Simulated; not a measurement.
# What PBE and r²SCAN cost for Rb2O3

The system is a crystal of composition Rb2O3. A run at the r²SCAN level (20 atoms, 5×5×5 k mesh) took 3.1 min, on 1 thread of an Arm Neoverse V2. Every run below took under five minutes.

Cell: 20 atoms, space group I-42d, edges of 8.196 Å, angles of 113.7°, 113.7° and 101.4°, 20.89 Å³ per atom. Single points with forces, stress, populations and field gradients, run with an electronic-structure code. Settings: a 5×5×5 k mesh; no spin polarisation. Each run used 1 thread of an Arm Neoverse V2.
- PBE (plane waves to 420 eV with PAW; also fields on a grid): 1.7 min; no gap, pressure −0.2 GPa, largest force 0.419 eV/Å
- r²SCAN (plane waves to 500 eV with PAW): 3.1 min; no gap, pressure −2.0 GPa, largest force 0.701 eV/Å

No cost ratio is given, since the runs differ in settings.

The r²SCAN run was launched with `dft run input.yaml --threads 1 --pin off --max-ram 2560MiB --backend cpu --events-out ev --progress --plain --runs-dir out`.

Times are wall-clock times, each measured once on a host shared with other jobs, which makes it rough. The times of the program are those of a development build of December 2026. Results belong to these settings; their convergence is not shown here.
